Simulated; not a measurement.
Timings for LiS: PBE, CCSDT(Q) and more

LiS has 2 atoms, and is taken here with a charge of −1 and with spin multiplicity 1. A run at the CCSDT(Q)/aug-cc-pVDZ level (50 basis functions) took 3.4 min, on 1 thread of an Intel Xeon at 2.5 GHz. Every run below took under five minutes.

Neighbour distances: Li–S 2.27 Å. Single points, run with an electronic-structure code. Each one ran with 1 thread of an Intel Xeon at 2.5 GHz.

Method         Basis                       Energy (hartree)  Correlation energy (hartree)  Wall time  Notes
PBE            aug-cc-pVDZ (50 functions)  −405.55841        –                             73 s       unrestricted
revPBE         aug-cc-pVDZ (50 functions)  −405.68023        –                             53 s       unrestricted
r²SCAN         aug-cc-pVDZ (50 functions)  −405.71847        –                             96 s       unrestricted; also forces
HF             aug-cc-pVDZ (50 functions)  −405.02449        –                             23 s       unrestricted
B3LYP          aug-cc-pVDZ (50 functions)  −405.77884        –                             39 s       unrestricted
PBE0           aug-cc-pVDZ (50 functions)  −405.58886        –                             46 s       unrestricted; also forces
r²SCAN0        aug-cc-pVDZ (50 functions)  −405.71008        –                             55 s       unrestricted
B2PLYP         aug-cc-pVDZ (50 functions)  −405.60143        –                             16 s       6 frozen orbitals; unrestricted
MP2            6-31++G** (42 functions)    −405.10479        −0.10540                      18 s       6 frozen orbitals; unrestricted
RPA@PBE        aug-cc-pVDZ (50 functions)  −405.26406        −0.28328                      99 s       6 frozen orbitals; unrestricted
MRCISD+Q(2,2)  def2-SVPD (39 functions)    −405.99924        –                             11 s       frozen core; scalar-relativistic
CCSD(T)        aug-cc-pVDZ (50 functions)  −405.18574        −0.19093                      1.8 min    6 frozen orbitals; unrestricted; also forces
CCSDT(Q)       aug-cc-pVDZ (50 functions)  −405.18833        −0.19353                      3.4 min    6 frozen orbitals; unrestricted

No ratio to PBE/aug-cc-pVDZ is drawn for the higher levels, because of different settings or searches for a lower state. Some correlated runs don't start from the lowest Hartree–Fock determinant. The highest filled level lies above zero in at least one run, where the extra charge is then held only by the finite basis. ⟨S²⟩ of the unrestricted determinant reaches 1.01, against 0.00 for a pure spin state. CCSDT(Q)/aug-cc-pVDZ lies 2.59 millihartree below CCSD(T)/aug-cc-pVDZ. The T1 diagnostic reaches 0.054, so coupled cluster is less dependable here than usual. A busy host probably lengthened these runs.

The CCSDT(Q)/aug-cc-pVDZ run was launched with:
    dft run in.yaml --threads 1 --pin off --events-out ev --progress --plain --max-ram 2393MiB

Each time is the wall time of a single run on a shared host, where other jobs can slow it. The program was a development build of December 2026, and later builds may differ in speed. Unless noted, its times include a search for a lower state from other starts. The results hold for the settings shown, and need not be converged.
